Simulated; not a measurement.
# What PBE and PBE0 cost for HgTl4I6

The system is a periodic cell of composition HgTl4I6. A run at the PBE0 level (22 atoms, 2×2×4 k mesh) took 22 min, on 6 threads of an AMD EPYC 7R43 (Zen 3).

Starting cell: 22 atoms, space group P4/mnc, edges of 9.446, 9.446 and 9.260 Å, angles of 90°, 37.56 Å³ per atom. Relaxations of cell and atoms, computed with an electronic-structure code. Settings: no spin polarisation.

| Method | Basis | k mesh | Relaxed volume (Å³/atom) | Gap (eV) | Wall time | Hardware |
| --- | --- | --- | --- | --- | --- | --- |
| PBE | PAW, 420 eV | 2×2×2 | 40.26 | 1.23 | 2.5 min | 4 threads, Arm Neoverse V1 |
| r²SCAN | PAW (an earlier set), 500 eV | 4×4×4 | 38.65 | 1.50 | 6.3 min | 6 threads, AMD EPYC 7R43 (Zen 3) |

No cost ratio is given, since the runs differ in hardware and settings.

Another cell: 22 atoms, space group P4/mnc, edges of 9.516, 9.516 and 9.391 Å, angles of 90°, 38.65 Å³ per atom. Single point with forces, stress, DOS, Bader charges, populations and fields on a grid, computed with an electronic-structure code. Settings: plane waves to 420 eV with PAW (an earlier set); a 2×2×4 k mesh; no spin polarisation. PBE0 took 22 min on 6 threads of an AMD EPYC 7R43 (Zen 3). Result: gap 2.61 eV, pressure 0.2 GPa, largest force 0.139 eV/Å.

The PBE0 run was launched with `dft run input.yaml --threads 6 --pin off --max-ram 14336MiB --backend cpu --events-out ev --progress --plain --runs-dir out`.

Times are wall-clock times, each measured once on a host shared with other jobs, which makes it rough. The program was a development build of December 2026, and later builds may differ in speed. Gaps are read on the k mesh, which can miss the band edges. The results hold for the settings shown, and need not be converged.
